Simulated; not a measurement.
# Al2HO at 12 levels of theory: results, times and hardware

Al2HO has 4 atoms, and is taken here with a charge of +1 and with spin multiplicity 3, which need not be its ground state. A run at the CCSDT(Q)/cc-pVDZ level (55 basis functions) needed 48 s, on 1 thread of an Arm Neoverse V2. Every run below took under a minute.

Neighbour distances: Al–O 1.69 Å, Al–H 1.61 Å. Single points, computed with an electronic-structure code. Settings: cc-pVDZ (55 functions); unrestricted. Hardware for each run: 1 thread of an Arm Neoverse V2.

| Method | Energy (hartree) | Correlation energy (hartree) | Wall time | Notes |
| --- | --- | --- | --- | --- |
| BLYP | −560.41126 | – | 6.5 s |  |
| PBE | −560.05293 | – | 5.5 s |  |
| r²SCAN | −560.31978 | – | 14 s |  |
| HF | −559.06558 | – | 1.0 s |  |
| B3LYP | −560.44689 | – | 2.4 s |  |
| PBE0 | −560.09536 | – | 2.5 s |  |
| ωB97M-V | −560.35444 | – | 11 s |  |
| B2PLYP | −560.11261 | – | 2.4 s | 11 frozen orbitals |
| MP2 | −559.31680 | −0.25122 | 2.1 s | 11 frozen orbitals; also forces |
| RPA@PBE | −559.46405 | −0.44109 | 7.0 s | 11 frozen orbitals |
| CCSD(T) | −559.33730 | −0.27172 | 7.0 s | 11 frozen orbitals |
| CCSDT(Q) | −559.33916 | −0.27358 | 48 s | 11 frozen orbitals |

No ratio to PBE is drawn for the higher levels, because of different settings or searches for a lower state. CCSDT(Q) lies 1.86 millihartree below CCSD(T).

The CCSDT(Q) run was launched with `dft run in.yaml --threads 1 --pin off --events-out ev --progress --plain --max-ram 2393MiB`.

Times are wall-clock times, each measured once on a host shared with other jobs, which makes it rough. The program was a development build of December 2026, and later builds may differ in speed. Unless noted, its times include a search for a lower state from other starts. The results hold for the settings shown, and need not be converged.
